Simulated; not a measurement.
# C2H8O3Si2: results and run times by method

C2H8O3Si2 (SMILES C=C[SiH](O)O[SiH2]O) has 15 atoms, and is taken here as neutral and with spin multiplicity 1. A run at the CCSD(T)/def2-TZVPP level (351 basis functions) finished in 17 s, on one NVIDIA H100 GPU and 2 threads of an AMD EPYC 7R13 (Zen 3). Every run below took under a minute.

Neighbour distances include: Si–O 1.63 to 1.65 Å, Si–C 1.84 Å, C–C 1.33 Å, Si–H 1.48 to 1.49 Å. Single points, computed with an electronic-structure code. Each run used one NVIDIA H100 GPU and 2 threads of an AMD EPYC 7R13 (Zen 3).

| Method | Basis | Energy (hartree) | Correlation energy (hartree) | HOMO–LUMO gap (eV) | Dipole (D) | Wall time | Notes |
| --- | --- | --- | --- | --- | --- | --- | --- |
| PBE-D4 | def2-TZVPP (351 functions) | −885.37321 | – | 5.35 | 1.56 | 7.0 s | also forces |
| r²SCAN-D4 | def2-TZVPP (351 functions) | −885.81445 | – | 5.83 | 1.61 | 6.5 s | also forces |
| PBE0-D4 | def2-TZVPP (351 functions) | −885.44328 | – | 7.53 | – | 6.5 s |  |
| ωB97M-V | def2-TZVPP (351 functions) | −885.87780 | – | 11.78 | 1.67 | 10 s | also forces |
| ωB97X-V | def2-TZVPP (351 functions) | −885.83035 | – | 12.09 | – | 9.0 s |  |
| B2PLYP | def2-TZVPP (351 functions) | −885.56941 | – | – | – | 8.5 s | 15 frozen orbitals |
| MP2 | def2-QZVPP (665 functions) | −884.61524 | −1.37173 | – | – | 12 s | 15 frozen orbitals |
| CCSD(T) | def2-TZVPP (351 functions) | −884.57951 | −1.36985 | – | – | 17 s | 15 frozen orbitals |

No ratio to PBE-D4/def2-TZVPP is drawn for the higher levels, because of different settings or a GPU on a shared host.

The CCSD(T)/def2-TZVPP run was launched with `dft run in.yaml --threads 2 --pin off --events-out ev --progress --plain --max-ram 32768MiB --backend cuda --devices 0, --max-vram 18GiB`.

Times are wall-clock times, each measured once on a shared host, where other jobs can slow it. Other jobs may have used the GPU too. The program was a development build of December 2026, and later builds may differ in speed. Unless noted, its times include a search for a lower state from other starts. The results hold for the settings shown, and need not be converged.
